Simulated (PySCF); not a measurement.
# YbHO2 at 2 levels of theory: results, times and hardware

YbHO2 has 4 atoms, and is taken here with a charge of −1 and with spin multiplicity 1. A run at the CAM-B3LYP level (114 basis functions) took 8.4 s in PySCF, on 2 threads of an Arm Neoverse V1, building on an earlier run.

Neighbour distances: Yb–O 1.90 to 2.13 Å, Yb–H 2.64 Å, O–H 0.96 Å. Single points with forces, run with PySCF 2.14.0. Settings: Yb def2-SVP with ECP28, O def2-SVP, H def2-SVP (114 functions); density fitting; started from an earlier run. Each one ran with 2 threads of an Arm Neoverse V1.
- revPBE: 2.7 min; energy −1310.55175 hartree, HOMO–LUMO gap 0.11 eV
- CAM-B3LYP: 8.4 s; energy −1310.09661 hartree, HOMO–LUMO gap 3.82 eV

No ratio is drawn from the two times, because of a start from an earlier run. The highest filled level lies above zero in at least one run, where the extra charge is then held only by the finite basis.

The CAM-B3LYP run was launched with `OMP_NUM_THREADS=2 python run.py`.

Times are wall-clock times, each measured once on a shared host, where other jobs can slow it. The results hold for the settings shown, and need not be converged.
